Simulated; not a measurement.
The cost of calculations on CH8BInSi

CH8BInSi has 12 atoms, and is taken here as neutral and with spin multiplicity 1. A run at the CCSD(T)/def2-TZVPP level (266 basis functions) took 2.8 min, on 4 threads of an Intel Xeon Platinum 8259CL (Cascade Lake). Every run below took under five minutes.

Neighbour distances include: In–Si 3.07 Å, In–C 2.33 Å, In–B 2.56 Å, B–Si 2.02 Å. Single points, computed with an electronic-structure code. Settings: core potential. Each one ran with 4 threads of an Intel Xeon Platinum 8259CL (Cascade Lake).

Method     Basis                       Energy (hartree)  Correlation energy (hartree)  HOMO–LUMO gap (eV)  Dipole (D)  Wall time  Notes
BLYP-D4    def2-TZVPP (266 functions)  −547.29935        –                             4.19                –           2.8 s
revPBE-D4  def2-TZVPP (266 functions)  −547.37627        –                             4.26                –           2.8 s
B97M-V     def2-TZVPP (266 functions)  −547.33015        –                             4.57                –           10 s
r²SCAN-D4  def2-TZVPP (266 functions)  −547.38242        –                             4.63                0.87        5.5 s      also forces
HSE06-D4   def2-TZVPP (266 functions)  −547.16105        –                             5.28                –           4.8 s
PBE0-D4    def2-TZVPP (266 functions)  −547.17497        –                             6.04                –           4.1 s
ωB97X-V    def2-TZVPP (266 functions)  −547.29868        –                             10.13               –           13 s
B2PLYP     def2-TZVPP (266 functions)  −546.96877        –                             –                   –           11 s       11 frozen orbitals
MP2        def2-QZVPP (506 functions)  −546.27709        −0.93283                      –                   –           44 s       11 frozen orbitals
RPA@PBE    def2-TZVPP (266 functions)  −546.48748        −1.21734                      –                   –           11 s       11 frozen orbitals
CCSD(T)    def2-TZVPP (266 functions)  −546.12379        −0.79310                      –                   –           2.8 min    11 frozen orbitals

At the same numerical settings on the same kind of machine, B2PLYP/def2-TZVPP took about 3.7 times as long as BLYP-D4/def2-TZVPP, RPA@PBE/def2-TZVPP about 3.9 times and CCSD(T)/def2-TZVPP about 60 times. No ratio to BLYP-D4/def2-TZVPP is drawn for r²SCAN-D4/def2-TZVPP or MP2/def2-QZVPP, since the runs differ in settings.

Each time is the wall time of a single run on a host shared with other jobs, which makes it rough. The program was a development build of December 2026, and later builds may differ in speed. Unless noted, its times include a search for a lower state from other starts. Results belong to these settings; their convergence is not shown here.
